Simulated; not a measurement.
# What PBE and RPA@PBE cost for Al3P3H6Cl6

Al3P3H6Cl6 has 18 atoms, and is taken here as neutral and with spin multiplicity 1. A run at the RPA@PBE/def2-SVP level (246 basis functions) needed 14 s, on 4 threads of an Arm Neoverse V1, building on an earlier run. Every run below took under a minute.

Neighbour distances: Al–Cl 2.12 to 2.14 Å, Al–P 2.41 to 2.42 Å, P–H 1.43 Å. Single points, computed with an electronic-structure code. Settings: no search from other starts. Each run used 4 threads of an Arm Neoverse V1.

| Method | Basis | Energy (hartree) | Correlation energy (hartree) | HOMO–LUMO gap (eV) | Wall time | Notes |
| --- | --- | --- | --- | --- | --- | --- |
| PBE-D4 | def2-SVP (246 functions) | −4513.32065 | – | 4.83 | 7.5 s | started from an earlier run |
| r²SCAN-D4 | def2-TZVP (480 functions) | −4516.56142 | – | 5.06 | 37 s | started from an earlier run |
| HF | 6-31G (168 functions) | −4508.50230 | – | 12.92 | 5.5 s |  |
| B3LYP-D4 | 6-31G (168 functions) | −4516.50005 | – | 6.66 | 9.0 s |  |
| PBE0-D4 | def2-SVP (246 functions) | −4513.73118 | – | 6.82 | 14 s | started from an earlier run |
| MP2 | def2-SVP (246 functions) | −4508.98465 | −1.33635 | – | 15 s | 60 frozen orbitals; started from an earlier run |
| RPA@PBE | def2-SVP (246 functions) | −4509.79108 | −2.25113 | – | 14 s | 60 frozen orbitals; started from an earlier run |

With matching settings and hardware, B3LYP-D4/6-31G took about 1.6 times as long as HF/6-31G. No ratio to HF/6-31G is drawn for PBE0-D4/def2-SVP, MP2/def2-SVP or RPA@PBE/def2-SVP, since the runs differ in settings.

The RPA@PBE/def2-SVP run was launched with `dft run in.yaml --threads 4 --pin off --events-out ev --progress --plain --max-ram 6963MiB`.

Times are wall-clock times, each measured once on a shared host, where other jobs can slow it. The times of the program are those of a development build of December 2026. Results belong to these settings; their convergence is not shown here.
